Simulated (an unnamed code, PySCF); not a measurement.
Timings for CH4NNa: PBE, CCSD(T) and more

CH4NNa (SMILES C[NH][Na]) has 7 atoms, and is taken here as neutral and with spin multiplicity 1. A run at the CCSD(T)/def2-TZVPP level (150 basis functions) finished in 25 s in the unnamed code, on 2 threads of an Arm Neoverse V2. Every run below took under a minute.

Neighbour distances: Na–N 2.09 Å, C–N 1.44 Å, N–H 1.01 Å, C–H 1.10 to 1.11 Å. Single points, computed with the unnamed code. Settings: def2-TZVPP (150 functions). Each run used 2 threads of an Arm Neoverse V2.

Method     Energy (hartree)  Correlation energy (hartree)  HOMO–LUMO gap (eV)  Wall time  Notes
PBE-D4     −257.32704        –                             –                   1.9 s
r²SCAN-D4  −257.47620        –                             –                   3.6 s
B3LYP-D4   −257.58978        –                             –                   2.2 s
PBE0-D4    −257.34846        –                             2.25                2.0 s
ωB97M-V    −257.49944        –                             –                   7.0 s
CCSD(T)    −257.11644        −0.62115                      –                   25 s       3 frozen orbitals

With matching settings and hardware, r²SCAN-D4 took about 2.0 times as long as PBE-D4, ωB97M-V about 3.8 times and CCSD(T) about 13 times.

Another geometry was used too. Neighbour distances: Na–N 2.10 Å, C–N 1.44 Å, N–H 1.02 Å, C–H 1.11 to 1.12 Å. Single points, run with PySCF 2.14.0 (with in-house routines). Settings: ma-def2-TZVP (130 functions); density fitting. Each run used 1 thread of an Arm Neoverse V2.

Method        Energy (hartree)  HOMO–LUMO gap (eV)  Dipole (D)
BLYP-D3(BJ)   −257.53331        0.51                6.60
HF            −256.49423        6.27                7.57
B3LYP-D3(BJ)  −257.59026        1.85                6.96

No ratio to BLYP-D3(BJ) is drawn for B3LYP-D3(BJ), because of a very short run.

The CCSD(T)/def2-TZVPP run was launched with:
    dft run in.yaml --threads 2 --pin off --events-out ev --progress --plain --max-ram 4352MiB

Each time is the wall time of a single run on a host shared with other jobs, which makes it rough. The times of the unnamed code are those of a development build of December 2026. Unless noted, its times include a search for a lower state from other starts. The results hold for the settings shown, and need not be converged.
